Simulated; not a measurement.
# What PBE and r²SCAN cost for ZrPd3Ge2

The system is a crystal of composition ZrPd3Ge2. A run at the r²SCAN level (12 atoms, 6×8×4 k mesh) needed 11 min, on 1 thread of an Intel Xeon at 2.7 GHz.

Cell: 12 atoms, space group P2_1/m, edges of 6.305, 3.987 and 7.844 Å, angles of 90°, 90.7° and 90°, 16.43 Å³ per atom. Single points with forces, stress, bands on a path, DOS, populations and fields on a grid, computed with an electronic-structure code. Settings: a 6×8×4 k mesh; no spin polarisation. Each run used 1 thread of an Intel Xeon at 2.7 GHz.

| Method | Basis | Gap (eV) | Pressure (GPa) | Largest force (eV/Å) | Wall time |
| --- | --- | --- | --- | --- | --- |
| PBE | PAW, 420 eV | none | 0.0 | 0.004 | 5.9 min |
| r²SCAN | PAW, 500 eV | none | −3.2 | 0.114 | 11 min |

No ratio is drawn from the two times, since the runs differ in settings.

The r²SCAN run was launched with `dft run input.yaml --threads 1 --pin off --max-ram 2560MiB --backend cpu --events-out ev --progress --plain --runs-dir out`.

Times are wall-clock times, each measured once on a host shared with other jobs, which makes it rough. The times of the program are those of a development build of December 2026. The results hold for the settings shown, and need not be converged.
